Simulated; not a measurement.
# What HF and r²SCAN cost for C2H3NSn

C2H3NSn (SMILES C=N[C]#[SnH]) has 7 atoms, and is taken here as neutral and with spin multiplicity 1. A run at the r²SCAN-D4/def2-SVP level (83 basis functions) needed 1.2 s, on 2 threads of an Arm Neoverse V1. Every run below took under ten seconds.

Neighbour distances: Sn–C 2.09 Å, C–N 1.19 to 1.27 Å, Sn–H 1.80 Å, C–H 1.07 Å. Single points, computed with an electronic-structure code. Each run used 2 threads of an Arm Neoverse V1.
- r²SCAN-D4 (def2-SVP, 83 functions; no search from other starts; core potential): 1.2 s; energy −346.88119 hartree
- HF (STO-3G, 45 functions): 0.34 s; energy −6093.42664 hartree

No ratio is drawn from the two times, since the runs differ in settings.

The r²SCAN-D4/def2-SVP run was launched with `dft run input.yaml --threads 2 --pin off --max-ram 4350MiB --events-out events.jsonl --progress --plain --runs-dir runs`.

Each time is the wall time of a single run on a shared host, where other jobs can slow it. The program was a development build of December 2026, and later builds may differ in speed. Unless noted, its times include a search for a lower state from other starts. The results hold for the settings shown, and need not be converged.
